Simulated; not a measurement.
# The cost of calculations on C2H3FSi

C2H3FSi has 7 atoms, and is taken here as neutral and with spin multiplicity 1. A run at the CCSD(T)/def2-TZVPP level (177 basis functions) took 39 s, on 2 threads of an Arm Neoverse V2. Every run below took under a minute.

Neighbour distances: Si–C 1.70 Å, C–C 1.32 Å, F–H 0.94 Å, C–H 1.09 Å. No bond of normal length joins HF and C2H2Si, which come within 2.07 Å. Single points, computed with an electronic-structure code. Settings: def2-TZVPP (177 functions). Each one ran with 2 threads of an Arm Neoverse V2.

| Method | Energy (hartree) | Correlation energy (hartree) | HOMO–LUMO gap (eV) | Wall time | Notes |
| --- | --- | --- | --- | --- | --- |
| PBE-D4 | −466.98479 | – | – | 1.6 s |  |
| r²SCAN-D4 | −467.20411 | – | – | 3.5 s |  |
| B3LYP-D4 | −467.35951 | – | – | 2.4 s |  |
| PBE0-D4 | −467.00948 | – | 3.37 | 2.4 s |  |
| ωB97M-V | −467.24540 | – | – | 7.5 s |  |
| CCSD(T) | −466.55695 | −0.73862 | – | 39 s | 8 frozen orbitals |

With matching settings and hardware, r²SCAN-D4 took about 2.2 times as long as PBE-D4, ωB97M-V about 4.8 times and CCSD(T) about 25 times.

The CCSD(T) run was launched with `dft run in.yaml --threads 2 --pin off --events-out ev --progress --plain --max-ram 4352MiB`.

Each time is the wall time of a single run on a shared host, where other jobs can slow it. The times of the program are those of a development build of December 2026. Unless noted, its times include a search for a lower state from other starts. Results belong to these settings; their convergence is not shown here.
